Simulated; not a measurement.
# How long does CCSD(T) take for CH4NZn?

CH4NZn (SMILES C=[NH+][ZnH]) has 7 atoms, and is taken here with a charge of +1 and with spin multiplicity 1. A run at the CCSD(T)/def2-TZVPP level (182 basis functions) needed 58 s, on 2 threads of an Arm Neoverse V1. Every run below took under a minute.

Neighbour distances include: Zn–N 1.96 Å, C–N 1.27 Å, Zn–H 1.51 Å, N–H 1.02 Å. Single points, computed with an electronic-structure code. Settings: def2-TZVPP (182 functions). Each one ran with 2 threads of an Arm Neoverse V1.

| Method | Energy (hartree) | Correlation energy (hartree) | HOMO–LUMO gap (eV) | Wall time | Notes |
| --- | --- | --- | --- | --- | --- |
| PBE-D4 | −1874.03981 | – | – | 2.4 s |  |
| r²SCAN-D4 | −1874.35496 | – | – | 5.5 s |  |
| B3LYP-D4 | −1874.48903 | – | – | 3.3 s |  |
| PBE0-D4 | −1874.06502 | – | 6.60 | 3.2 s |  |
| ωB97M-V | −1874.28562 | – | – | 10 s |  |
| CCSD(T) | −1873.11296 | −0.86410 | – | 58 s | 11 frozen orbitals |

With matching settings and hardware, r²SCAN-D4 took about 2.3 times as long as PBE-D4, ωB97M-V about 4.2 times and CCSD(T) about 25 times.

The CCSD(T) run was launched with `dft run in.yaml --threads 2 --pin off --events-out ev --progress --plain --max-ram 4352MiB`.

Times are wall-clock times, each measured once on a host shared with other jobs, which makes it rough. The program was a development build of December 2026, and later builds may differ in speed. Unless noted, its times include a search for a lower state from other starts. Results belong to these settings; their convergence is not shown here.
